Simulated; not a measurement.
# What PBE and PBE0 cost for C4H4CuF3N2

C4H4CuF3N2 has 14 atoms, and is taken here with a charge of +1 and with spin multiplicity 2. A run at the PBE0-D4/def2-TZVP level (348 basis functions) needed 30 s, on 4 threads of an Arm Neoverse V1. Every run below took under a minute.

Neighbour distances include: Cu–C 1.89 to 1.95 Å, C–F 1.38 Å, C–N 1.37 to 1.39 Å, C–C 1.37 Å. Single points, computed with an electronic-structure code. Settings: def2-TZVP (348 functions); unrestricted; no search from other starts. Each one ran with 4 threads of an Arm Neoverse V1.

| Method | Energy (hartree) | Wall time | Notes |
| --- | --- | --- | --- |
| BLYP-D4 | −2204.38076 | 15 s | started from an earlier run |
| PBE-D4 | −2203.53888 | 15 s | started from an earlier run |
| PBE0-D4 | −2203.52175 | 30 s |  |

No ratio to PBE-D4 is drawn for PBE0-D4, since the runs differ in settings.

The PBE0-D4 run was launched with `dft run in.yaml --threads 4 --pin off --events-out ev --progress --plain --max-ram 4787MiB`.

Times are wall-clock times, each measured once on a host shared with other jobs, which makes it rough. The program was a development build of December 2026, and later builds may differ in speed. Results belong to these settings; their convergence is not shown here.
